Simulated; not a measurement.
# How long does CCSD(T) take for C4H8AlN?

C4H8AlN has 14 atoms, and is taken here as neutral and with spin multiplicity 1. A run at the CCSD(T)/def2-SVP level (128 basis functions) finished in 8.1 s, on 2 threads of an Intel Xeon 6975P-C (Granite Rapids). Every run below took under ten seconds.

Neighbour distances include: Al–N 2.01 Å, Al–C 1.93 to 1.96 Å, C–N 1.53 Å, C–C 1.23 Å. Single points, computed with an electronic-structure code. Hardware for each run: 2 threads of an Intel Xeon 6975P-C (Granite Rapids).
- MP2 (def2-TZVPP, 309 functions; 10 frozen orbitals): 9.6 s; energy −453.49418 hartree, correlation energy −0.94630 hartree
- CCSD(T) (def2-SVP, 128 functions; 10 frozen orbitals): 8.1 s; energy −453.08091 hartree, correlation energy −0.85732 hartree

No cost ratio is given, since the runs differ in settings.

Another geometry was used too. Neighbour distances include: Al–N 2.04 Å, Al–C 1.95 to 1.99 Å, C–N 1.53 Å, C–C 1.21 Å. Single point, run with an electronic-structure code. Settings: def2-SVP (128 functions); no search from other starts. r²SCAN-D4 took 2.1 s on 2 threads of an Intel Xeon 6975P-C (Granite Rapids). Result: energy −453.98108 hartree, HOMO–LUMO gap 5.40 eV.

The CCSD(T)/def2-SVP run was launched with `dft run input.yaml --threads 2 --pin off --max-ram 5220MiB --events-out events.jsonl --progress --plain --runs-dir runs`.

Times are wall-clock times, each measured once on a shared host, where other jobs can slow it. The program was a development build of December 2026, and later builds may differ in speed. Unless noted, its times include a search for a lower state from other starts. Results belong to these settings; their convergence is not shown here.
